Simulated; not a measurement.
# What PBE and r²SCAN cost for Gd2RuRh

The system is a crystal of composition Gd2RuRh. A relaxation of cell and atoms at the r²SCAN level (4 atoms, 12×12×12 k mesh) finished in 6.8 min, on 1 thread of an Arm Neoverse V2. Every run below took under ten minutes.

Starting cell: 4 atoms, space group Fm-3m, edges of 4.854 Å, angles of 60°, 20.21 Å³ per atom. Relaxations of cell and atoms, run with an electronic-structure code. Further output: populations. Settings: a 12×12×12 k mesh; spin-polarised.
- PBE (plane waves to 420 eV with PAW): 2.8 min on 1 thread of an Intel Xeon Platinum 8488C (Sapphire Rapids); relaxed volume 20.42 Å³/atom, no gap, net moment 14.04 μB
- r²SCAN (plane waves to 500 eV with PAW): 6.8 min on 1 thread of an Arm Neoverse V2; relaxed volume 20.17 Å³/atom, no gap, net moment 14.07 μB

No cost ratio is given, since the runs differ in hardware and settings.

The r²SCAN run was launched with `dft run input.yaml --threads 1 --pin off --max-ram 2560MiB --backend cpu --events-out ev --progress --plain --runs-dir out`.

Each time is the wall time of a single run on a host shared with other jobs, which makes it rough. The program was a development build of December 2026, and later builds may differ in speed. With spin, its times can include a search for a lower state. Some runs may not have reached the lowest state. Results belong to these settings; their convergence is not shown here.
